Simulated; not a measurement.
# What PBE and CCSD(T) cost for C6H12

C6H12 has 18 atoms, and is taken here with a charge of +1 and with spin multiplicity 2. A run at the CCSD(T)/def2-TZVPP level (354 basis functions) took 62 s, on one NVIDIA H100 GPU and 2 threads of an AMD EPYC 7R13 (Zen 3). Every run below took under five minutes.

Neighbour distances: C–C 1.33 to 1.53 Å, C–H 1.08 to 1.10 Å. Single points, run with an electronic-structure code. Settings: unrestricted. Hardware for each run: one NVIDIA H100 GPU and 2 threads of an AMD EPYC 7R13 (Zen 3).

| Method | Basis | Energy (hartree) | Correlation energy (hartree) | Wall time | Notes |
| --- | --- | --- | --- | --- | --- |
| PBE-D4 | def2-TZVPP (354 functions) | −235.27815 | – | 4.4 s |  |
| r²SCAN-D4 | def2-TZVPP (354 functions) | −235.45945 | – | 4.1 s |  |
| B3LYP-D4 | def2-TZVPP (354 functions) | −235.63566 | – | 2.4 s |  |
| PBE0-D4 | def2-TZVPP (354 functions) | −235.31790 | – | 2.8 s |  |
| ωB97M-V | def2-TZVPP (354 functions) | −235.46225 | – | 3.9 s |  |
| B2PLYP | def2-TZVPP (354 functions) | −235.36960 | – | 3.0 s | 6 frozen orbitals |
| MP2 | def2-QZVPP (702 functions) | −235.02600 | −1.03295 | 5.5 s | 6 frozen orbitals |
| CCSD(T) | def2-TZVPP (354 functions) | −235.06640 | −1.08449 | 62 s | 6 frozen orbitals |

No ratio to PBE-D4/def2-TZVPP is drawn for the higher levels, because of different settings or searches for a lower state.

The CCSD(T)/def2-TZVPP run was launched with `dft run in.yaml --threads 2 --pin off --events-out ev --progress --plain --max-ram 31744MiB --backend cuda --devices 0, --max-vram 18GiB`.

Times are wall-clock times, each measured once on a host shared with other jobs, which makes it rough. Other jobs may have used the GPU too. The program was a development build of December 2026, and later builds may differ in speed. Unless noted, its times include a search for a lower state from other starts. The results hold for the settings shown, and need not be converged.
